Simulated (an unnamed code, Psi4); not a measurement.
Timings for C2H2N: PBE, MP2 and more

C2H2N has 5 atoms, and is taken here with a charge of +1 and with spin multiplicity 1.

Neighbour distances: C–N 1.16 Å, C–C 1.38 Å, C–H 1.08 Å. Single points, run with the unnamed code. Settings: STO-3G (17 functions). Each run used 1 thread of an Arm Neoverse V1.

Method    Energy (hartree)  Correlation energy (hartree)  Wall time  Notes
PBE       −129.90234        –                             0.87 s
revPBE    −130.04741        –                             0.89 s
r²SCAN    −129.99958        –                             2.3 s
HF        −129.32008        –                             0.10 s
B3LYP     −130.05627        –                             0.93 s
PBE0      −129.91730        –                             0.89 s
ωB97M-V   −130.05925        –                             15 s
B2PLYP    −129.88089        –                             1.3 s      3 frozen orbitals
MP2       −129.50906        −0.18898                      0.10 s     3 frozen orbitals
RPA@PBE   −129.63202        −0.32691                      1.4 s      3 frozen orbitals
CCSD(T)   −129.53809        −0.21801                      0.16 s     3 frozen orbitals
CCSDT     −129.53919        −0.21911                      0.50 s     3 frozen orbitals
CCSDT(Q)  −129.54085        −0.22078                      0.56 s     3 frozen orbitals
CCSDTQ    −129.54078        −0.22071                      9.0 s      3 frozen orbitals
full CI   −129.54093        –                             94 s       3 frozen orbitals

With matching settings and hardware, ωB97M-V took about 6.6 times as long as r²SCAN, B2PLYP about 0.57 times and full CI about 41 times. A ratio under one can come from fewer iterations or a quieter host. No ratio to r²SCAN is drawn for the other higher levels, because of different settings, searches for a lower state or a very short run. CCSDTQ lies 2.69 millihartree below CCSD(T).

The geometry is the same as above. Single points, run with Psi4 1.11.

Method  Basis                    Energy (hartree)  Correlation energy (hartree)  HOMO–LUMO gap (eV)  Notes
r²SCAN  cc-pVTZ (118 functions)  −131.68301        –                             2.73
HF      cc-pVTZ (118 functions)  −130.98583        –                             12.34
B3LYP   pcseg-3 (246 functions)  −131.69564        –                             –                   unrestricted; density fitting
MP2     cc-pVTZ (118 functions)  −131.44746        −0.46162                      –                   3 frozen orbitals

No ratio to r²SCAN/cc-pVTZ is drawn for B3LYP/pcseg-3 or MP2/cc-pVTZ, since the runs differ in hardware and settings.

The MP2/cc-pVTZ run was launched with:
    psi4 c2h2n.inp c2h2n.out -n 1

Times are wall-clock times, each measured once on a shared host, where other jobs can slow it. The times of the unnamed code are those of a development build of December 2026. Unless noted, its times include a search for a lower state from other starts. The results hold for the settings shown, and need not be converged.
